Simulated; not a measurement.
# C3H5FO2 at 8 levels of theory: results, times and hardware

C3H5FO2 (SMILES CC1(F)OCO1) has 11 atoms, and is taken here as neutral and with spin multiplicity 1. A run at the CCSD(T)/def2-TZVPP level (256 basis functions) needed 3.1 min, on 4 threads of an Arm Neoverse V2. Every run below took under five minutes.

Neighbour distances: C–F 1.36 Å, C–O 1.40 to 1.42 Å, C–C 1.49 Å, C–H 1.09 to 1.10 Å. Single points, computed with an electronic-structure code. Hardware for each run: 4 threads of an Arm Neoverse V2.

| Method | Basis | Energy (hartree) | Correlation energy (hartree) | HOMO–LUMO gap (eV) | Dipole (D) | Wall time | Notes |
| --- | --- | --- | --- | --- | --- | --- | --- |
| PBE-D4 | def2-TZVPP (256 functions) | −367.35192 | – | 6.94 | 1.70 | 1.9 s | also forces |
| r²SCAN-D4 | def2-TZVPP (256 functions) | −367.56696 | – | 7.74 | 1.77 | 3.6 s | also forces |
| B3LYP-D4 | def2-TZVPP (256 functions) | −367.75890 | – | 9.15 | 1.82 | 3.4 s | also forces |
| PBE0-D4 | def2-TZVPP (256 functions) | −367.36204 | – | 9.69 | – | 2.1 s |  |
| ωB97X-V | def2-TZVPP (256 functions) | −367.63603 | – | 14.17 | – | 6.0 s |  |
| B2PLYP | def2-TZVPP (256 functions) | −367.49101 | – | – | – | 4.3 s | 6 frozen orbitals |
| MP2 | def2-QZVPP (492 functions) | −367.12711 | −1.30100 | – | – | 18 s | 6 frozen orbitals |
| CCSD(T) | def2-TZVPP (256 functions) | −367.08923 | −1.27945 | – | – | 3.1 min | 6 frozen orbitals |

With matching settings and hardware, r²SCAN-D4/def2-TZVPP took about 1.9 times as long as PBE-D4/def2-TZVPP, and B3LYP-D4/def2-TZVPP about 1.8 times. No ratio to PBE-D4/def2-TZVPP is drawn for the other higher levels, since the runs differ in settings.

The CCSD(T)/def2-TZVPP run was launched with `dft run in.yaml --threads 4 --pin off --events-out ev --progress --plain --max-ram 10444MiB`.

Each time is the wall time of a single run on a shared host, where other jobs can slow it. The times of the program are those of a development build of December 2026. Unless noted, its times include a search for a lower state from other starts. The results hold for the settings shown, and need not be converged.
